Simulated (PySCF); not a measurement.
# C4H9O2 at 3 levels of theory: results, times and hardware

C4H9O2 (SMILES [CH2]OCCOC) has 15 atoms, and is taken here as neutral and with spin multiplicity 2. A run at the HSE06/def2-TZVP level (240 basis functions) took 69 s in PySCF, on 1 thread of an Arm Neoverse N1.

Neighbour distances: C–O 1.34 to 1.40 Å, C–C 1.52 Å, C–H 1.09 to 1.11 Å. Single points, computed with PySCF 2.14.0 (with in-house routines). Settings: def2-TZVP (240 functions); unrestricted; density fitting. Hardware for each run: 1 thread of an Arm Neoverse N1.
- LDA: 38 s; energy −305.75914 hartree, dipole 1.61 D
- HSE06: 69 s; energy −307.98492 hartree, dipole 1.61 D
- PBE0-D3(BJ): 40 s; energy −307.96598 hartree, dipole 1.61 D

With matching settings and hardware, PBE0-D3(BJ) took about as long as LDA.

Times are wall-clock times, each measured once on a host shared with other jobs, which makes it rough. Results belong to these settings; their convergence is not shown here.
